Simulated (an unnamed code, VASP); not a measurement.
# BiSe2 at 2 levels of theory: results, times and hardware

The system is a crystal of composition BiSe2. A relaxation of cell and atoms at the r²SCAN level (6 atoms, 6×6×8 k mesh) finished in 4.6 min in the unnamed code, on 1 thread of an Intel Xeon Platinum 8259CL (Cascade Lake).

Starting cell: 6 atoms, space group P4_2/mnm, edges of 6.533, 6.533 and 4.469 Å, angles of 90°, 31.79 Å³ per atom. Relaxation of cell and atoms, computed with the unnamed code. Settings: plane waves to 500 eV with PAW; a 6×6×8 k mesh; no spin polarisation. r²SCAN took 4.6 min on 1 thread of an Intel Xeon Platinum 8259CL (Cascade Lake). Result: relaxed volume 31.83 Å³/atom, no gap.

Starting cell: 6 atoms, space group P4_2/mnm, edges of 6.385, 6.385 and 4.268 Å, angles of 90°, 29.00 Å³ per atom. Relaxation of cell and atoms, run with VASP 6.6.1. Settings: plane waves to 500 eV with PAW (Bi_d, Se); a 4×4×6 k mesh; no spin polarisation; PBEsol. Result: relaxed volume 30.18 Å³/atom, no gap.

The r²SCAN run was launched with `dft run input.yaml --threads 1 --pin off --max-ram 2560MiB --backend cpu --events-out ev --progress --plain --runs-dir out`.

Times are wall-clock times, each measured once on a shared host, where other jobs can slow it. The times of the unnamed code are those of a development build of December 2026. The results hold for the settings shown, and need not be converged.
